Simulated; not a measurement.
# Timings for InSiPH3: HF and r²SCAN

InSiPH3 (SMILES [SiH2]=[P][InH]) has 6 atoms, and is taken here as neutral and with spin multiplicity 2. A run at the r²SCAN-D4/def2-SVP level (77 basis functions) needed 6.6 s, on 1 thread of an Arm Neoverse V1.

Neighbour distances: In–P 2.83 Å, Si–P 2.09 Å, In–H 2.16 Å, Si–H 1.46 to 1.47 Å. Single points, run with an electronic-structure code. Settings: unrestricted. Hardware for each run: 1 thread of an Arm Neoverse V1.

| Method | Basis | Energy (hartree) | Wall time | Notes |
| --- | --- | --- | --- | --- |
| r²SCAN-D4 | def2-SVP (77 functions) | −822.53159 | 6.6 s | no search from other starts; core potential |
| HF | STO-3G (48 functions) | −6306.97913 | 5.1 s |  |

No cost ratio is given, since the runs differ in settings. ⟨S²⟩ of the unrestricted determinant reaches 1.52, against 0.75 for a pure spin state.

The r²SCAN-D4/def2-SVP run was launched with `dft run input.yaml --threads 1 --pin off --max-ram 2610MiB --events-out events.jsonl --progress --plain --runs-dir runs`.

Each time is the wall time of a single run on a shared host, where other jobs can slow it. The times of the program are those of a development build of December 2026. Unless noted, its times include a search for a lower state from other starts. The results hold for the settings shown, and need not be converged.
